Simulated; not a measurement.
# How long does CCSD(T) take for AlBSiH5?

AlBSiH5 has 8 atoms, and is taken here with a charge of −1 and with spin multiplicity 1. A run at the CCSD(T)/def2-TZVPPD level (218 basis functions) needed 44 s, on 2 threads of an Arm Neoverse V2. Every run below took under a minute.

Neighbour distances include: Al–Si 2.50 Å, B–Si 2.03 Å, Al–B 2.32 Å, Si–H 1.50 Å. Single points, run with an electronic-structure code. Settings: def2-TZVPPD (218 functions). Hardware for each run: 2 threads of an Arm Neoverse V2.

| Method | Energy (hartree) | Correlation energy (hartree) | HOMO–LUMO gap (eV) | Wall time | Notes |
| --- | --- | --- | --- | --- | --- |
| PBE-D4 | −559.48018 | – | – | 2.7 s |  |
| r²SCAN-D4 | −559.73259 | – | – | 5.5 s |  |
| B3LYP-D4 | −559.86973 | – | – | 3.7 s |  |
| PBE0-D4 | −559.53815 | – | 3.17 | 3.5 s |  |
| ωB97M-V | −559.73671 | – | – | 14 s |  |
| CCSD(T) | −558.84459 | −0.41559 | – | 44 s | 11 frozen orbitals |

At the same numerical settings on the same kind of machine, r²SCAN-D4 took about 2.0 times as long as PBE-D4, ωB97M-V about 5.2 times and CCSD(T) about 16 times.

The CCSD(T) run was launched with `dft run in.yaml --threads 2 --pin off --events-out ev --progress --plain --max-ram 4352MiB`.

Each time is the wall time of a single run on a shared host, where other jobs can slow it. The program was a development build of December 2026, and later builds may differ in speed. Unless noted, its times include a search for a lower state from other starts. Results belong to these settings; their convergence is not shown here.
